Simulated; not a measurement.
# What PBEsol and r²SCAN cost for ZrTi23O47

The system is a supercell of composition ZrTi23O47 with a charge of +1 per cell. A run at the r²SCAN level (71 atoms, 1×1×1 shifted k mesh) took 1.7 min, on 16 threads of an Intel Xeon Platinum 8259CL (Cascade Lake).

Starting cell: 71 atoms, edges of 9.183, 9.183 and 8.817 Å, angles of 90°, 10.47 Å³ per atom. Relaxation of the atoms, computed with an electronic-structure code. Further output: populations. Settings: plane waves to 420 eV with PAW; a 1×1×1 shifted k mesh; spin-polarised; symmetry off. PBEsol took 3.9 min on 16 threads of an Intel Xeon Platinum 8259CL (Cascade Lake). Result: gap 0.12 eV, net moment 1.00 μB.

Cell: 71 atoms, edges of 9.183, 9.183 and 8.817 Å, angles of 90°, 10.47 Å³ per atom. Its atoms' positions may differ from those above. Single point with forces, populations and analysis of states, computed with an electronic-structure code. Settings: plane waves to 500 eV with PAW; a 1×1×1 shifted k mesh; spin-polarised; symmetry off. r²SCAN took 1.7 min on 16 threads of an Intel Xeon Platinum 8259CL (Cascade Lake). Result: gap 0.20 eV, largest force 0.148 eV/Å, net moment 1.00 μB.

The r²SCAN run was launched with `dft run in.yaml --threads 16 --pin off --max-ram 34200MiB --runs-dir r --events-out ev --progress --plain`.

Each time is the wall time of a single run on a host shared with other jobs, which makes it rough. The program was a development build of December 2026, and later builds may differ in speed. With spin, its times can include a search for a lower state. Gaps lie between the cell's highest filled and lowest empty level on the k mesh. The 1×1×1 mesh is coarse, and a denser one would cost more. Results belong to these settings; their convergence is not shown here.
